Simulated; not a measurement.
# What HF and r²SCAN cost for SiPNH2

SiPNH2 (SMILES N1=P[SiH2]1) has 5 atoms, and is taken here as neutral and with spin multiplicity 1. A run at the r²SCAN-D4/def2-SVP level (60 basis functions) needed 3.6 s, on 1 thread of an Intel Xeon at 2.5 GHz (Skylake/Cascade Lake). Every run below took under ten seconds.

Neighbour distances: Si–P 2.22 Å, P–N 1.62 Å, Si–N 1.74 Å, Si–H 1.45 Å. Single points, computed with an electronic-structure code. Hardware for each run: 1 thread of an Intel Xeon at 2.5 GHz (Skylake/Cascade Lake).

| Method | Basis | Energy (hartree) | Wall time | Notes |
| --- | --- | --- | --- | --- |
| r²SCAN-D4 | def2-SVP (60 functions) | −686.41326 | 3.6 s | no search from other starts |
| HF | STO-3G (25 functions) | −677.30726 | 0.72 s |  |

No cost ratio is given, since the runs differ in settings. A busy host probably lengthened the run of r²SCAN-D4/def2-SVP.

The r²SCAN-D4/def2-SVP run was launched with `dft run input.yaml --threads 1 --pin off --max-ram 2610MiB --events-out events.jsonl --progress --plain --runs-dir runs`.

Each time is the wall time of a single run on a shared host, where other jobs can slow it. The program was a development build of December 2026, and later builds may differ in speed. Unless noted, its times include a search for a lower state from other starts. Results belong to these settings; their convergence is not shown here.
